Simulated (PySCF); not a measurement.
# C4H7B at 6 levels of theory: results, times and hardware

C4H7B (SMILES C#CCBC) has 12 atoms, and is taken here as neutral and with spin multiplicity 1. A run at the CCSD/def2-SVP level (105 basis functions) needed 39 s in PySCF, on 1 thread of an Arm Neoverse V2. Every run below took under a minute.

Neighbour distances: C–C 1.20 to 1.45 Å, B–C 1.57 to 1.58 Å, C–H 1.05 to 1.10 Å, B–H 1.17 Å. Single points, computed with PySCF 2.14.0. Each one ran with 1 thread of an Arm Neoverse V2.

| Method | Basis | Energy (hartree) | Correlation energy (hartree) | HOMO–LUMO gap (eV) | Dipole (D) | Wall time | Notes |
| --- | --- | --- | --- | --- | --- | --- | --- |
| r²SCAN | 3-21G (59 functions) | −180.29881 | – | 4.93 | 0.49 | 32 s | also forces |
| HF | def2-SVP (105 functions) | −180.03312 | – | 13.08 | 0.53 | 7.8 s | also forces |
| B3LYP | 6-31G* (89 functions) | −181.41420 | – | 5.99 | 0.43 | 32 s | Cartesian functions; also forces |
| PBE0 | def2-SVP (105 functions) | −181.04305 | – | 6.47 | 0.50 | 38 s | also forces |
| MP2 | 6-31G (59 functions) | −180.50258 | −0.40357 | – | – | 5.4 s | 5 frozen orbitals; also forces |
| CCSD | def2-SVP (105 functions) | −180.69929 | −0.66617 | – | – | 39 s | 5 frozen orbitals |

On like hardware and at like settings, PBE0/def2-SVP took about 4.9 times as long as HF/def2-SVP. No ratio to HF/def2-SVP is drawn for B3LYP/6-31G*, MP2/6-31G or CCSD/def2-SVP, since the runs differ in settings.

The CCSD/def2-SVP run was launched with `OMP_NUM_THREADS=1 python job.py`.

Each time is the wall time of a single run on a shared host, where other jobs can slow it. Results belong to these settings; their convergence is not shown here.
